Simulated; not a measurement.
# C2H9GeN: results and run times by method

C2H9GeN (SMILES CC[NH2+][GeH2-]) has 13 atoms, and is taken here as neutral and with spin multiplicity 1. A run at the r²SCAN-D4/def2-SVP level (119 basis functions) finished in 1.9 s, on 2 threads of an Arm Neoverse V2. Every run below took under ten seconds.

Neighbour distances include: Ge–N 2.26 Å, C–N 1.46 Å, C–C 1.52 Å, Ge–H 1.63 Å. Single points, computed with an electronic-structure code. Hardware for each run: 2 threads of an Arm Neoverse V2.
- r²SCAN-D4 (def2-SVP, 119 functions; no search from other starts): 1.9 s; energy −2212.90553 hartree
- HF (STO-3G, 42 functions): 0.18 s; energy −2185.47746 hartree

No ratio is drawn from the two times, since the runs differ in settings.

The r²SCAN-D4/def2-SVP run was launched with `dft run input.yaml --threads 2 --pin off --max-ram 4350MiB --events-out events.jsonl --progress --plain --runs-dir runs`.

Times are wall-clock times, each measured once on a shared host, where other jobs can slow it. The program was a development build of December 2026, and later builds may differ in speed. Unless noted, its times include a search for a lower state from other starts. Results belong to these settings; their convergence is not shown here.
